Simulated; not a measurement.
La2Cu2In at 2 levels of theory: results, times and hardware

The system is a crystal of composition La2Cu2In. A relaxation of cell and atoms at the r²SCAN level (10 atoms, 4×4×8 k mesh) finished in 2.1 min, on 4 threads of an Intel Xeon Platinum 8488C (Sapphire Rapids). Every run below took under ten minutes.

Starting cell: 10 atoms, space group P4/mbm, edges of 7.808, 7.808 and 4.001 Å, angles of 90°, 24.39 Å³ per atom. Relaxations of cell and atoms, run with an electronic-structure code. Settings: a 4×4×8 k mesh; no spin polarisation.

Method  Basis                         Relaxed volume (Å³/atom)  Gap (eV)  Wall time  Hardware
PBE     PAW, 420 eV                   24.58                     none      9.7 min    1 thread, Intel Xeon at 2.5 GHz (Skylake/Cascade Lake)
r²SCAN  PAW (an earlier set), 500 eV  24.31                     none      2.1 min    4 threads, Intel Xeon Platinum 8488C (Sapphire Rapids)

No ratio is drawn from the two times, since the runs differ in hardware and settings.

The r²SCAN run was launched with:
    dft run input.yaml --threads 4 --pin off --max-ram 10240MiB --backend cpu --events-out ev --progress --plain --runs-dir out

Each time is the wall time of a single run on a host shared with other jobs, which makes it rough. The program was a development build of December 2026, and later builds may differ in speed. The results hold for the settings shown, and need not be converged.
